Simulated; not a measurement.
Timings for Si3O5: PBE and PBE0

Si3O5 has 8 atoms, and is taken here with a charge of −1 and with spin multiplicity 2. A run at the PBE0-D4/def2-TZVPD level (329 basis functions) took 30 s, on 4 threads of an Arm Neoverse V2, building on an earlier run. Every run below took under a minute.

Neighbour distances: Si–Si 2.53 Å, Si–O 1.56 to 1.73 Å. Single points, run with an electronic-structure code. Settings: def2-TZVPD (329 functions); unrestricted; no search from other starts; started from an earlier run. Each one ran with 4 threads of an Arm Neoverse V2.

Method   Energy (hartree)  Wall time
PBE-D4   −1244.35477       10 s
PBE0-D4  −1244.39573       30 s

No ratio is drawn from the two times, because of a start from an earlier run.

The PBE0-D4 run was launched with:
    dft run in.yaml --threads 4 --pin off --events-out ev --progress --plain --max-ram 4787MiB

Each time is the wall time of a single run on a host shared with other jobs, which makes it rough. The program was a development build of December 2026, and later builds may differ in speed. Results belong to these settings; their convergence is not shown here.
